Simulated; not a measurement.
# Timings for TlPH2O4: PBE and r²SCAN

The system is a periodic cell of composition TlPH2O4. A run at the r²SCAN level (32 atoms, 3×5×2 k mesh) needed 62 s, on 1 thread of an Intel Xeon 6975P-C (Granite Rapids). Every run below took under ten minutes.

Cell: 32 atoms, space group P2_1/c, edges of 6.516, 4.518 and 14.308 Å, angles of 90°, 91.8° and 90°, 13.16 Å³ per atom. Single points with forces, stress, populations and field gradients, computed with an electronic-structure code. Settings: a 3×5×2 k mesh. Hardware for each run: 1 thread of an Intel Xeon 6975P-C (Granite Rapids).

| Method | Basis | Gap (eV) | Pressure (GPa) | Largest force (eV/Å) | Wall time | Notes |
| --- | --- | --- | --- | --- | --- | --- |
| PBE+SOC | fully relativistic PAW, 420 eV | 4.05 | 1.3 | 0.018 | 5.1 min | noncollinear spin |
| r²SCAN | PAW, 500 eV | 4.69 | −2.7 | 0.639 | 62 s | no spin polarisation |

No cost ratio is given, since the runs differ in settings.

The r²SCAN run was launched with `dft run input.yaml --threads 1 --pin off --max-ram 3072MiB --backend cpu --events-out ev --progress --plain --runs-dir out`.

Times are wall-clock times, each measured once on a host shared with other jobs, which makes it rough. The times of the program are those of a development build of December 2026. With spin, its times can include a search for a lower state. Gaps are read on the k mesh, which can miss the band edges. Results belong to these settings; their convergence is not shown here.
